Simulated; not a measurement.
# C7H17InO: results and run times by method

C7H17InO has 26 atoms, and is taken here with a charge of +1 and with spin multiplicity 2. A run at the PBE0-D4/def2-TZVP level (400 basis functions) took 3.7 min, on 4 threads of an Arm Neoverse V1. Every run below took under five minutes.

Neighbour distances include: In–O 2.03 Å, In–C 2.16 to 2.17 Å, C–O 1.40 Å, C–C 1.52 to 1.53 Å. Single points, run with an electronic-structure code. Settings: def2-TZVP (400 functions); unrestricted; no search from other starts; core potential. Hardware for each run: 4 threads of an Arm Neoverse V1.

| Method | Energy (hartree) | Wall time | Notes |
| --- | --- | --- | --- |
| PBE-D4 | −541.72287 | 43 s | started from an earlier run |
| LC-ωPBE | −541.96844 | 74 s | started from an earlier run |
| PBE0-D4 | −541.75582 | 3.7 min |  |

No ratio to PBE-D4 is drawn for LC-ωPBE or PBE0-D4, because of different settings or a start from an earlier run.

The PBE0-D4 run was launched with `dft run in.yaml --threads 4 --pin off --events-out ev --progress --plain --max-ram 6963MiB`.

Times are wall-clock times, each measured once on a host shared with other jobs, which makes it rough. The times of the program are those of a development build of December 2026. The results hold for the settings shown, and need not be converged.
